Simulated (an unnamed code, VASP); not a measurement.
# What HSE06 cost for Sr3CaTi4O12

The system is a periodic cell of composition Sr3CaTi4O12. A run at the HSE06 level (40 atoms, 1×1×1 shifted k mesh) needed 44 s in the unnamed code, on one NVIDIA H100 GPU and 2 threads of an AMD EPYC 7R13 (Zen 3).

Cell: 40 atoms, edges of 7.759 Å, angles of 90°, 11.68 Å³ per atom. Single point with forces, populations and analysis of states, computed with the unnamed code. Settings: plane waves to 420 eV with PAW; a 1×1×1 shifted k mesh; no spin polarisation; symmetry off. HSE06 took 44 s on one NVIDIA H100 GPU and 2 threads of an AMD EPYC 7R13 (Zen 3). Result: gap 4.67 eV, largest force 0.131 eV/Å.

The cell is the same as above. Single point with forces, stress and fields on a grid, run with VASP 6.6.1. Settings: plane waves to 520 eV with PAW (Ca_sv, O, Sr_sv, Ti_sv); a 1×1×1 shifted k mesh; no spin polarisation; symmetry off. PBEsol result: gap 2.86 eV, pressure 0.7 GPa, largest force 0.161 eV/Å.

A busy host probably lengthened the run of PBEsol.

The HSE06 run was launched with `dft run in.yaml --threads 2 --pin off --max-ram 30400MiB --runs-dir r --events-out ev --progress --plain --backend cuda --devices 0, --max-vram 18GiB`.

Times are wall-clock times, each measured once on a shared host, where other jobs can slow it. Other jobs may have used the GPU too. The times of the unnamed code are those of a development build of December 2026. Gaps are read on the k mesh, which can miss the band edges. The 1×1×1 mesh is coarse, and a denser one would cost more. Results belong to these settings; their convergence is not shown here.
